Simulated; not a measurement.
# What PBE and CCSD(T) cost for B2H4Cl2

B2H4Cl2 has 8 atoms, and is taken here as neutral and with spin multiplicity 1. A run at the CCSD(T)/def2-TZVPP level (202 basis functions) needed 57 s, on 4 threads of an Intel Xeon at 2.5 GHz, building on an earlier run. Every run below took under a minute.

Neighbour distances: B–Cl 1.77 Å, B–B 1.77 Å, B–H 1.20 to 1.37 Å. Single points, run with an electronic-structure code. Settings: no search from other starts. Each one ran with 4 threads of an Intel Xeon at 2.5 GHz.

| Method | Basis | Energy (hartree) | Correlation energy (hartree) | HOMO–LUMO gap (eV) | Wall time | Notes |
| --- | --- | --- | --- | --- | --- | --- |
| PBE-D4 | def2-TZVP (160 functions) | −972.14779 | – | 5.45 | 4.1 s | started from an earlier run |
| revPBE-D4 | def2-TZVP (160 functions) | −972.44450 | – | 5.50 | 3.8 s | started from an earlier run |
| r²SCAN-D4 | def2-TZVP (160 functions) | −972.51521 | – | 6.08 | 6.0 s | started from an earlier run |
| HF | 6-31G (52 functions) | −970.61448 | – | 14.89 | 1.1 s |  |
| CAM-B3LYP-D4 | def2-TZVP (160 functions) | −972.60026 | – | 10.29 | 6.0 s | started from an earlier run |
| HSE06-D4 | def2-TZVP (160 functions) | −972.21816 | – | 7.01 | 6.0 s | started from an earlier run |
| LC-ωPBE | def2-TZVP (160 functions) | −972.32059 | – | 12.82 | 4.9 s | started from an earlier run |
| B2PLYP | def2-TZVP (160 functions) | −972.28395 | – | – | 9.1 s | 12 frozen orbitals; started from an earlier run |
| MP2 | def2-TZVP (160 functions) | −971.39142 | −0.60912 | – | 3.9 s | 12 frozen orbitals; started from an earlier run |
| RPA@PBE | def2-TZVP (160 functions) | −971.78103 | −1.04353 | – | 6.5 s | 12 frozen orbitals; started from an earlier run |
| CCSD(T) | def2-TZVPP (202 functions) | −971.49079 | −0.70756 | – | 57 s | 12 frozen orbitals; started from an earlier run |

No ratio to PBE-D4/def2-TZVP is drawn for the higher levels, because of different settings or a start from an earlier run.

The CCSD(T)/def2-TZVPP run was launched with `dft run in.yaml --threads 4 --pin off --events-out ev --progress --plain --max-ram 3916MiB`.

Times are wall-clock times, each measured once on a shared host, where other jobs can slow it. The times of the program are those of a development build of December 2026. Results belong to these settings; their convergence is not shown here.
